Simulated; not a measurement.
# C5H21N3Si3 at 3 levels of theory: results, times and hardware

C5H21N3Si3 has 32 atoms, and is taken here with a charge of +1 and with spin multiplicity 2. A run at the PBE0-D4/def2-SVP level (271 basis functions) needed 28 s, on 4 threads of an Arm Neoverse V1.

Neighbour distances include: Si–N 1.75 to 1.76 Å, Si–C 1.89 Å, C–N 1.45 to 1.47 Å, Si–H 1.50 to 1.51 Å. Single points, run with an electronic-structure code. Settings: def2-SVP (271 functions); unrestricted; no search from other starts. Hardware for each run: 4 threads of an Arm Neoverse V1.

| Method | Energy (hartree) | Wall time | Notes |
| --- | --- | --- | --- |
| PBE-D4 | −1234.26999 | 16 s | started from an earlier run |
| PBE0-D4 | −1234.39892 | 28 s |  |
| r²SCAN0-D4 | −1234.83913 | 41 s | started from an earlier run |

No ratio to PBE-D4 is drawn for PBE0-D4 or r²SCAN0-D4, because of different settings or a start from an earlier run.

The PBE0-D4 run was launched with `dft run in.yaml --threads 4 --pin off --events-out ev --progress --plain --max-ram 6963MiB`.

Times are wall-clock times, each measured once on a host shared with other jobs, which makes it rough. The times of the program are those of a development build of December 2026. Results belong to these settings; their convergence is not shown here.
